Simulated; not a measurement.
Timings for GaBGeH: PBE, CCSDT(Q) and more

GaBGeH has 4 atoms, and is taken here as neutral and with spin multiplicity 4, which need not be its ground state. A run at the CCSDT(Q)/cc-pVDZ level (73 basis functions) took 3.0 min, on 1 thread of an AMD EPYC. Every run below took under five minutes.

Neighbour distances: Ga–Ge 2.53 Å, B–Ge 1.89 Å, Ga–B 1.99 Å, Ga–H 1.56 Å. Single points, computed with an electronic-structure code. Settings: cc-pVDZ (73 functions); unrestricted. Each one ran with 1 thread of an AMD EPYC.

Method    Energy (hartree)  Correlation energy (hartree)  Dipole (D)  Wall time  Notes
PBE       −4026.42979       –                             –           28 s
B97M-V    −4026.32149       –                             –           95 s
r²SCAN    −4027.03647       –                             1.03        49 s       also forces
HF        −4023.66521       –                             –           17 s
B3LYP     −4027.16829       –                             –           12 s
BHLYP     −4027.01011       –                             –           10 s
PBE0      −4026.52629       –                             1.13        15 s       also forces
B2PLYP    −4026.20133       –                             –           16 s       29 frozen orbitals
MP2       −4023.83858       −0.17337                      –           23 s       29 frozen orbitals
RPA@PBE   −4023.97458       −0.35412                      –           46 s       29 frozen orbitals
CCSD(T)   −4023.88553       −0.22032                      –           1.8 min    29 frozen orbitals; also forces
BCCD(T)   −4023.88576       −0.22055                      –           91 s       29 frozen orbitals
CCSDT(Q)  −4023.88842       −0.22320                      –           3.0 min    29 frozen orbitals

No ratio to PBE is drawn for the higher levels, because of different settings or searches for a lower state. CCSDT(Q) lies 2.89 millihartree below CCSD(T). The T1 diagnostic reaches 0.046, so coupled cluster is less dependable here than usual.

The CCSDT(Q) run was launched with:
    dft run in.yaml --threads 1 --pin off --events-out ev --progress --plain --max-ram 2393MiB

Each time is the wall time of a single run on a host shared with other jobs, which makes it rough. The times of the program are those of a development build of December 2026. Unless noted, its times include a search for a lower state from other starts. Results belong to these settings; their convergence is not shown here.
